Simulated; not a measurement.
# Mo31S63 at 3 levels of theory: results, times and hardware

The system is a supercell of composition Mo31S63. A run at the HSE06 level (94 atoms, 1×1×1 shifted k mesh) finished in 36 s, on one NVIDIA H100 GPU and 4 threads of an AMD EPYC 7R13 (Zen 3), building on an earlier run.

Cell: 94 atoms, edges of 12.489, 12.489 and 12.083 Å, angles of 90°, 90° and 120°, 17.36 Å³ per atom. Single points with forces, computed with an electronic-structure code. Settings: no spin polarisation. Each run used one NVIDIA H100 GPU and 4 threads of an AMD EPYC 7R13 (Zen 3).

| Method | Basis | k mesh | Gap (eV) | Largest force (eV/Å) | Wall time | Notes |
| --- | --- | --- | --- | --- | --- | --- |
| PBE | PAW (an earlier set), 420 eV | 2×2×2 shifted | 0.22 | 0.129 | 14 s | started from an earlier run; also populations and analysis of states |
| r²SCAN | PAW (an earlier set), 500 eV | 1×1×1 shifted | 0.41 | 0.268 | 12 s |  |
| HSE06 | PAW (an earlier set), 420 eV | 1×1×1 shifted | 0.74 | 0.583 | 36 s | started from an earlier run; also populations and analysis of states |

No ratio to PBE is drawn for r²SCAN or HSE06, since the runs differ in settings.

Each time is the wall time of a single run on a host shared with other jobs, which makes it rough. Other jobs may have used the GPU too. The program was a development build of December 2026, and later builds may differ in speed. Gaps lie between the cell's highest filled and lowest empty level on the k mesh. The results hold for the settings shown, and need not be converged.
